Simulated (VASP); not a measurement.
# Timings for CeOCl: LDA, r²SCAN and more

The system is a crystal of composition CeOCl. A run at the r²SCAN+U level (6 atoms, 5×5×3 k mesh) needed 13 min in VASP, with 1 MPI rank on an AMD EPYC (Zen 5).

Cell: 6 atoms, space group P4/nmm, edges of 4.019, 4.019 and 7.086 Å, angles of 90°, 19.08 Å³ per atom. Single points with forces and stress, run with VASP 6.6.1. Settings: a 5×5×3 k mesh.

| Method | Basis | Gap (eV) | Pressure (GPa) | Largest force (eV/Å) | Net moment (μB) | Wall time | Hardware | Notes |
| --- | --- | --- | --- | --- | --- | --- | --- | --- |
| LDA+U | PAW (Ce, Cl, O), 600 eV | none | −11.3 | 3.789 | – | 72 s | 1 MPI rank, Intel Xeon | U = 5 eV on Ce; no spin polarisation; also fields on a grid |
| PBEsol+U | PAW (Ce, Cl, O), 600 eV | none | −8.1 | 3.615 | – | 58 s | 1 MPI rank, AMD EPYC (Zen 5) | U = 7 eV on Ce; no spin polarisation; also fields on a grid |
| r²SCAN+U | PAW (Ce, Cl, O), 800 eV | none | −5.2 | 4.247 | 2.00 | 13 min | 1 MPI rank, AMD EPYC (Zen 5) | U = 1 eV on Ce; spin-polarised; also populations |

No ratio to LDA+U is drawn for r²SCAN+U, since the runs differ in hardware and settings. The forces show that the atoms are well away from equilibrium. The time of r²SCAN+U includes a first step with PBE, which took 3.6 min.

Each step of the r²SCAN+U run was launched with `mpirun -np 1 vasp_std > vasp.out`.

Each time is the wall time of a single run on a host shared with other jobs, which makes it rough. Some runs may not have reached the lowest state. Results belong to these settings; their convergence is not shown here.
